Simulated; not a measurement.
# What PBE and CCSD(T) cost for Al6S

Al6S has 7 atoms, and is taken here as neutral and with spin multiplicity 1. A run at the CCSD(T)/def2-TZVPP level (294 basis functions) took 10 min, on 4 threads of an Arm Neoverse V2, building on an earlier run.

Neighbour distances: Al–S 2.52 to 2.65 Å, Al–Al 2.59 to 2.71 Å. Single points, computed with an electronic-structure code. Settings: no search from other starts; started from an earlier run. Each one ran with 4 threads of an Arm Neoverse V2.

| Method | Basis | Energy (hartree) | Correlation energy (hartree) | HOMO–LUMO gap (eV) | Dipole (D) | Wall time | Notes |
| --- | --- | --- | --- | --- | --- | --- | --- |
| PBE-D4 | def2-TZVP (259 functions) | −1851.96527 | – | 1.48 | 0.55 | 5.5 s | also forces |
| r²SCAN-D4 | def2-TZVP (259 functions) | −1852.71161 | – | 1.58 | – | 11 s |  |
| LC-ωPBE | def2-TZVP (259 functions) | −1852.17280 | – | 5.78 | – | 6.5 s |  |
| PBE0-D4 | def2-TZVP (259 functions) | −1852.09952 | – | 2.61 | – | 9.0 s |  |
| ωB97X-V | def2-TZVP (259 functions) | −1852.52910 | – | 5.65 | – | 19 s |  |
| CCSD(T) | def2-TZVPP (294 functions) | −1849.79511 | −0.73812 | – | – | 10 min | 35 frozen orbitals |

No ratio to PBE-D4/def2-TZVP is drawn for the higher levels, since the runs differ in settings.

The CCSD(T)/def2-TZVPP run was launched with `dft run in.yaml --threads 4 --pin off --events-out ev --progress --plain --max-ram 4787MiB`.

Each time is the wall time of a single run on a shared host, where other jobs can slow it. The program was a development build of December 2026, and later builds may differ in speed. The results hold for the settings shown, and need not be converged.
